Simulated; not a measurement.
# WSi2 at 10 levels of theory: results, times and hardware

WSi2 has 3 atoms, and is taken here as neutral and with spin multiplicity 5, which need not be its ground state. A run at the CCSD(T)/def2-TZVPP level (140 basis functions) needed 22 s, on 4 threads of an Arm Neoverse V1, building on an earlier run. Every run below took under a minute.

Neighbour distances: W–Si 2.39 Å, Si–Si 2.21 Å. Single points, computed with an electronic-structure code. Settings: unrestricted; core potential; started from an earlier run. Hardware for each run: 4 threads of an Arm Neoverse V1.

| Method | Basis | Energy (hartree) | Correlation energy (hartree) | Wall time | Notes |
| --- | --- | --- | --- | --- | --- |
| PBE-D4 | def2-TZVP (114 functions) | −645.70000 | – | 4.2 s | no search from other starts |
| revPBE-D4 | def2-TZVP (114 functions) | −645.91461 | – | 4.0 s | no search from other starts |
| r²SCAN-D4 | def2-TZVP (114 functions) | −645.92696 | – | 13 s | no search from other starts |
| CAM-B3LYP-D4 | def2-TZVP (114 functions) | −645.86699 | – | 7.0 s | no search from other starts |
| LC-ωPBE | def2-TZVP (114 functions) | −645.71098 | – | 7.5 s | no search from other starts |
| PBE0-D4 | def2-TZVP (114 functions) | −645.68937 | – | 20 s |  |
| PBE-QIDH | def2-TZVP (114 functions) | −645.36697 | – | 12 s | 10 frozen orbitals; no search from other starts |
| MP2 | def2-TZVP (114 functions) | −644.64217 | −0.49556 | 3.6 s | 10 frozen orbitals; no search from other starts |
| RPA@PBE | def2-TZVP (114 functions) | −644.90215 | −0.82373 | 3.4 s | 10 frozen orbitals; no search from other starts |
| CCSD(T) | def2-TZVPP (140 functions) | −644.77599 | −0.62841 | 22 s | 10 frozen orbitals; no search from other starts |

No ratio to PBE-D4/def2-TZVP is drawn for the higher levels, because of different settings or a start from an earlier run. ⟨S²⟩ of the unrestricted determinant reaches 6.81, against 6.00 for a pure spin state. The T1 diagnostic reaches 0.062, so coupled cluster is less dependable here than usual.

The CCSD(T)/def2-TZVPP run was launched with `dft run in.yaml --threads 4 --pin off --events-out ev --progress --plain --max-ram 3916MiB`.

Each time is the wall time of a single run on a host shared with other jobs, which makes it rough. The times of the program are those of a development build of December 2026. Unless noted, its times include a search for a lower state from other starts. Results belong to these settings; their convergence is not shown here.
